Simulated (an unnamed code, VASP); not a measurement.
# How long does r²SCAN take for WN?

The system is a crystal of composition WN. A run at the r²SCAN level (2 atoms, 20×20×20 k mesh) took 3.2 min in VASP, with 1 MPI rank on an Intel Xeon Platinum 8259CL (Cascade Lake).

Cell: 2 atoms, space group Fm-3m, edges of 2.920 Å, angles of 60°, 8.81 Å³ per atom. Single points, computed with VASP 6.6.1. Settings: plane waves to 520 eV with PAW (N, W_sv); no spin polarisation.
- PBE (14×14×14 mesh; also field gradients): 20 s with 1 MPI rank on an Intel Xeon Platinum 8375C (Ice Lake); no gap, pressure 82.5 GPa
- r²SCAN (20×20×20 mesh; also fields on a grid): 3.2 min with 1 MPI rank on an Intel Xeon Platinum 8259CL (Cascade Lake); no gap, pressure 79.1 GPa

No cost ratio is given, since the runs differ in hardware and settings. The time of r²SCAN includes a first step with PBE, which took 38 s.

Starting cell: 2 atoms, space group Fm-3m, edges of 3.040 Å, angles of 60°, 9.94 Å³ per atom. Relaxation of cell and atoms, run with the unnamed code. Settings: plane waves to 500 eV with PAW; an 8×8×8 k mesh; no spin polarisation; r²SCAN. Result: relaxed volume 10.16 Å³/atom, no gap.

Each step of the r²SCAN (VASP) run was launched with `mpirun -np 1 vasp_std > vasp.out`.

Times are wall-clock times, each measured once on a shared host, where other jobs can slow it. Results belong to these settings; their convergence is not shown here.
